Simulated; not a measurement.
Timings for IrP3: PBE and r²SCAN

The system is a crystal of composition IrP3. A relaxation of cell and atoms at the r²SCAN level (4 atoms, 4×4×4 k mesh) needed 13 s, on 1 thread of a virtual AMD Turin (Zen 5). Every run below took under a minute.

Starting cell: 4 atoms, space group Fm-3m, edges of 4.617 Å, angles of 60°, 17.40 Å³ per atom. Relaxations of cell and atoms, run with an electronic-structure code. Settings: a 4×4×4 k mesh; no spin polarisation.

Method  Basis        Relaxed volume (Å³/atom)  Gap (eV)  Wall time  Hardware
PBE     PAW, 420 eV  14.24                     none      11 s       1 thread, Intel Xeon Platinum 8259CL (Cascade Lake)
r²SCAN  PAW, 500 eV  14.14                     none      13 s       1 thread, virtual AMD Turin (Zen 5)

No cost ratio is given, since the runs differ in hardware and settings.

The r²SCAN run was launched with:
    dft run input.yaml --threads 1 --pin off --max-ram 3072MiB --backend cpu --events-out ev --progress --plain --runs-dir out

Each time is the wall time of a single run on a host shared with other jobs, which makes it rough. The program was a development build of December 2026, and later builds may differ in speed. Results belong to these settings; their convergence is not shown here.
